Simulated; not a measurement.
# What PBE and r²SCAN cost for Ca5Si3

The system is a crystal of composition Ca5Si3. A relaxation of cell and atoms at the r²SCAN level (16 atoms, 6×6×6 k mesh) needed 2.5 min, on 4 threads of an Arm Neoverse V1.

Starting cell: 16 atoms, space group I4/mcm, edges of 9.158 Å, angles of 130.6°, 130.6° and 72.5°, 27.05 Å³ per atom. Relaxations of cell and atoms, run with an electronic-structure code. Settings: a 6×6×6 k mesh; no spin polarisation. Each run used 4 threads of an Arm Neoverse V1.

| Method | Basis | Relaxed volume (Å³/atom) | Gap (eV) | Wall time |
| --- | --- | --- | --- | --- |
| PBE | PAW, 420 eV | 26.92 | none | 84 s |
| r²SCAN | PAW, 500 eV | 26.91 | none | 2.5 min |

No cost ratio is given, since the runs differ in settings.

The r²SCAN run was launched with `dft run input.yaml --threads 4 --pin off --max-ram 8192MiB --backend cpu --events-out ev --progress --plain --runs-dir out`.

Times are wall-clock times, each measured once on a shared host, where other jobs can slow it. The program was a development build of December 2026, and later builds may differ in speed. The results hold for the settings shown, and need not be converged.
